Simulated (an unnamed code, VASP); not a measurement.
# Timings for IrCo: r²SCAN

The system is a crystal of composition IrCo. A relaxation of cell and atoms at the r²SCAN level (2 atoms, 14×14×14 k mesh) took 68 s in the unnamed code, on 1 thread of an Intel Xeon Platinum 8488C (Sapphire Rapids).

Starting cell: 2 atoms, space group Pm-3m, edges of 2.975 Å, angles of 90°, 13.17 Å³ per atom. Relaxation of cell and atoms, run with the unnamed code. Further output: populations. Settings: plane waves to 500 eV with PAW; a 14×14×14 k mesh; spin-polarised. r²SCAN took 68 s on 1 thread of an Intel Xeon Platinum 8488C (Sapphire Rapids). Result: relaxed volume 13.15 Å³/atom, no gap, net moment 3.33 μB.

Starting cell: 2 atoms, space group Pm-3m, edges of 2.904 Å, angles of 90°, 12.25 Å³ per atom. Relaxation of cell and atoms, run with VASP 6.6.1. Further output: populations. Settings: plane waves to 600 eV with PAW (Co, Ir); a 14×14×14 k mesh; spin-polarised; PBEsol. Result: relaxed volume 12.30 Å³/atom, no gap, net moment 1.40 μB.

The r²SCAN run was launched with `dft run input.yaml --threads 1 --pin off --max-ram 2560MiB --backend cpu --events-out ev --progress --plain --runs-dir out`.

Times are wall-clock times, each measured once on a shared host, where other jobs can slow it. The unnamed code was a development build of December 2026, and later builds may differ in speed. With spin, its times can include a search for a lower state. Some runs may not have reached the lowest state. Results belong to these settings; their convergence is not shown here.
